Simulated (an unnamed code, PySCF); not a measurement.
# The cost of calculations on C4H9FO

C4H9FO (SMILES CCCOCF) has 15 atoms, and is taken here as neutral and with spin multiplicity 1. A run at the CCSD(T)/def2-TZVPP level (312 basis functions) needed 7.5 s in the unnamed code, on one NVIDIA H100 GPU and 2 threads of an AMD EPYC 7R13 (Zen 3).

Neighbour distances: C–F 1.39 Å, C–O 1.36 to 1.42 Å, C–C 1.51 to 1.52 Å, C–H 1.09 to 1.10 Å. Single points, run with the unnamed code. Each one ran with one NVIDIA H100 GPU and 2 threads of an AMD EPYC 7R13 (Zen 3).

| Method | Basis | Energy (hartree) | Correlation energy (hartree) | HOMO–LUMO gap (eV) | Dipole (D) | Wall time | Notes |
| --- | --- | --- | --- | --- | --- | --- | --- |
| PBE-D4 | def2-TZVPP (312 functions) | −332.65038 | – | 7.22 | 1.52 | 2.9 s | also forces |
| r²SCAN-D4 | def2-TZVPP (312 functions) | −332.86205 | – | 8.32 | 1.58 | 3.3 s | also forces |
| PBE0-D4 | def2-TZVPP (312 functions) | −332.67589 | – | 9.58 | – | 2.7 s |  |
| ωB97M-V | def2-TZVPP (312 functions) | −332.90065 | – | 13.40 | 1.63 | 5.5 s | also forces |
| ωB97X-V | def2-TZVPP (312 functions) | −332.93719 | – | 13.89 | – | 4.5 s |  |
| B2PLYP | def2-TZVPP (312 functions) | −332.78435 | – | – | – | 3.4 s | 6 frozen orbitals |
| MP2 | def2-QZVPP (612 functions) | −332.42459 | −1.26812 | – | – | 5.0 s | 6 frozen orbitals |
| CCSD(T) | def2-TZVPP (312 functions) | −332.41300 | −1.27179 | – | – | 7.5 s | 6 frozen orbitals |

No ratio to PBE-D4/def2-TZVPP is drawn for the higher levels, because of different settings or a GPU on a shared host.

Another geometry was used too. Neighbour distances: C–F 1.38 Å, C–O 1.36 to 1.42 Å, C–C 1.51 to 1.52 Å, C–H 1.09 to 1.10 Å. Single points, computed with the unnamed code. Settings: def2-TZVPP (312 functions). Hardware for each run: 4 threads of an Arm Neoverse V2.

| Method | Energy (hartree) | Correlation energy (hartree) | HOMO–LUMO gap (eV) | Wall time | Notes |
| --- | --- | --- | --- | --- | --- |
| revPBE-D4 | −332.96021 | – | 7.15 | 2.5 s |  |
| RPA@PBE | −332.97967 | −1.90238 | – | 8.5 s | 6 frozen orbitals |

With matching settings and hardware, RPA@PBE took about 3.4 times as long as revPBE-D4.

Another geometry was used too. Neighbour distances: C–F 1.38 Å, C–O 1.36 to 1.43 Å, C–C 1.52 Å, C–H 1.09 to 1.10 Å. NMR calculations, run with PySCF 2.14.0 (with in-house routines). Settings: density fitting.

| Method | Basis | Mean C shielding (ppm) | Mean H shielding (ppm) | HOMO–LUMO gap (eV) | Hardware | Notes |
| --- | --- | --- | --- | --- | --- | --- |
| B97-D | 6-31++G** (162 functions) | 139.5 | 28.97 | 6.55 | 1 thread, Arm Neoverse V1 | continuum solvent, acetone |
| PBE0 | pcSseg-1 (147 functions) | 131.3 | 28.92 | 9.77 | 1 thread, Arm Neoverse V2 | also field gradients and fields on a grid |

The CCSD(T)/def2-TZVPP run was launched with `dft run in.yaml --threads 2 --pin off --events-out ev --progress --plain --max-ram 22528MiB --backend cuda --devices 0, --max-vram 18GiB`.

Times are wall-clock times, each measured once on a shared host, where other jobs can slow it. Other jobs may have used the GPU too. The unnamed code was a development build of December 2026, and later builds may differ in speed. Unless noted, its times include a search for a lower state from other starts. Results belong to these settings; their convergence is not shown here.
